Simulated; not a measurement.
# Timings for BSiH2Cl3: PBE, CCSD(T) and more

BSiH2Cl3 has 7 atoms, and is taken here as neutral and with spin multiplicity 1. A run at the CCSD(T)/def2-TZVPP level (227 basis functions) needed 36 s, on 8 threads of an Arm Neoverse V2. Every run below took under a minute.

Neighbour distances: Si–Cl 2.06 Å, B–Cl 1.74 Å, B–Si 2.02 Å, Si–H 1.48 Å. The geometry need not be a minimum. Single points, run with an electronic-structure code. Each one ran with 8 threads of an Arm Neoverse V2.

| Method | Basis | Energy (hartree) | Correlation energy (hartree) | HOMO–LUMO gap (eV) | Wall time | Notes |
| --- | --- | --- | --- | --- | --- | --- |
| BLYP-D4 | def2-TZVPP (227 functions) | −1696.31403 | – | – | 1.0 s |  |
| PBE-D4 | def2-TZVPP (227 functions) | −1695.57704 | – | – | 1.0 s |  |
| B97M-V | def2-TZVPP (227 functions) | −1695.90688 | – | – | 4.1 s |  |
| r²SCAN-D4 | def2-TZVPP (227 functions) | −1696.19413 | – | – | 2.0 s |  |
| B3LYP-D4 | def2-TZVPP (227 functions) | −1696.40577 | – | – | 1.4 s |  |
| PBE0-D4 | def2-TZVPP (227 functions) | −1695.72196 | – | 5.76 | 1.5 s |  |
| ωB97M-V | def2-TZVPP (227 functions) | −1696.22563 | – | – | 4.0 s |  |
| B2PLYP | def2-TZVPP (227 functions) | −1695.78904 | – | – | 2.2 s | 21 frozen orbitals |
| MP2 | def2-QZVPP (397 functions) | −1694.36377 | −0.85352 | – | 6.5 s | 21 frozen orbitals |
| RPA@PBE | def2-TZVPP (227 functions) | −1694.71852 | −1.32015 | – | 2.0 s | 21 frozen orbitals |
| CCSD(T) | def2-TZVPP (227 functions) | −1694.34394 | −0.88143 | – | 36 s | 21 frozen orbitals |

With matching settings and hardware, B2PLYP/def2-TZVPP took about 2.2 times as long as PBE-D4/def2-TZVPP, RPA@PBE/def2-TZVPP about 2.0 times and CCSD(T)/def2-TZVPP about 36 times. No ratio to PBE-D4/def2-TZVPP is drawn for MP2/def2-QZVPP, since the runs differ in settings.

The CCSD(T)/def2-TZVPP run was launched with `dft run in.yaml --threads 8 --pin off --events-out ev --progress --plain --max-ram 19148MiB`.

Times are wall-clock times, each measured once on a shared host, where other jobs can slow it. The program was a development build of December 2026, and later builds may differ in speed. Unless noted, its times include a search for a lower state from other starts. Results belong to these settings; their convergence is not shown here.
